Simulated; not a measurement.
# Timings for C6H12S: HF and B3LYP

C6H12S (SMILES CSC1CCCC1) has 19 atoms, and is taken here as neutral and with spin multiplicity 3, which need not be its ground state. A run at the B3LYP-D4/def2-TZVP level (295 basis functions) took 22 s, on 4 threads of an Arm Neoverse V1. Every run below took under a minute.

Neighbour distances: C–S 1.81 to 1.83 Å, C–C 1.53 to 1.55 Å, C–H 1.09 to 1.10 Å. Single point with forces, run with an electronic-structure code. Settings: def2-TZVP (295 functions); unrestricted. B3LYP-D4 took 22 s on 4 threads of an Arm Neoverse V1. Result: energy −634.02009 hartree, dipole 1.57 D.

Another geometry was used too. Neighbour distances: C–S 1.65 to 1.66 Å, C–C 1.40 to 1.42 Å, C–H 1.00 to 1.01 Å. The geometry need not be a minimum. Single point, run with an electronic-structure code. Settings: cc-pVTZ (382 functions); unrestricted. HF took 17 s on one NVIDIA H100 GPU and 2 threads of an AMD EPYC 7R13 (Zen 3). Result: energy −631.46527 hartree.

The B3LYP-D4/def2-TZVP run was launched with `dft run input.yaml --threads 4 --pin off --max-ram 11264MiB --backend cpu --events-out ev --progress --plain --runs-dir out`.

Each time is the wall time of a single run on a host shared with other jobs, which makes it rough. Other jobs may have used the GPU too. The program was a development build of December 2026, and later builds may differ in speed. Unless noted, its times include a search for a lower state from other starts. Results belong to these settings; their convergence is not shown here.
